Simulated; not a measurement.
The cost of calculations on CH5AlGeO

CH5AlGeO has 9 atoms, and is taken here as neutral and with spin multiplicity 1. A run at the r²SCAN-D4/def2-SVP level (103 basis functions) needed 2.3 s, on 2 threads of an Arm Neoverse V1. Every run below took under ten seconds.

Neighbour distances include: Al–Ge 2.61 Å, Ge–C 1.91 Å, Al–O 1.64 Å, Al–C 2.12 Å. Single points, computed with an electronic-structure code. Hardware for each run: 2 threads of an Arm Neoverse V1.

Method     Basis                     Energy (hartree)  Wall time  Notes
r²SCAN-D4  def2-SVP (103 functions)  −2435.24711       2.3 s      no search from other starts
HF         STO-3G (42 functions)     −2404.81234       0.22 s

No cost ratio is given, since the runs differ in settings.

The r²SCAN-D4/def2-SVP run was launched with:
    dft run input.yaml --threads 2 --pin off --max-ram 4350MiB --events-out events.jsonl --progress --plain --runs-dir runs

Times are wall-clock times, each measured once on a shared host, where other jobs can slow it. The times of the program are those of a development build of December 2026. Unless noted, its times include a search for a lower state from other starts. The results hold for the settings shown, and need not be converged.
